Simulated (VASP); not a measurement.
# How long does HSE06 take for PoI2?

The system is a crystal of composition PoI2. A run at the HSE06 level (3 atoms, 6×6×4 k mesh) finished in 1.7 h in VASP, with 4 MPI ranks on an Intel Xeon Platinum 8559C (Emerald Rapids).

Cell: 3 atoms, space group P-3m1, edges of 5.078, 5.078 and 8.670 Å, angles of 90°, 90° and 120°, 64.54 Å³ per atom. Single points with forces, stress and fields on a grid, computed with VASP 6.6.1. Settings: no spin polarisation.
- PBE (plane waves to 500 eV with PAW (I, Po_d); 4×4×4 mesh): 49 s with 1 MPI rank on an AMD EPYC 7R13 (Zen 3); no gap, pressure −0.1 GPa, largest force 0.013 eV/Å
- HSE06 (plane waves to 450 eV with PAW (I, Po_d); 6×6×4 mesh): 1.7 h with 4 MPI ranks on an Intel Xeon Platinum 8559C (Emerald Rapids); no gap, pressure −0.7 GPa, largest force 0.332 eV/Å

No ratio is drawn from the two times, since the runs differ in hardware and settings. The time of HSE06 includes a first step with PBE, which took 29 s.

Each step of the HSE06 run was launched with `mpirun -np 4 vasp_std > vasp.out`.

Times are wall-clock times, each measured once on a shared host, where other jobs can slow it. Results belong to these settings; their convergence is not shown here.
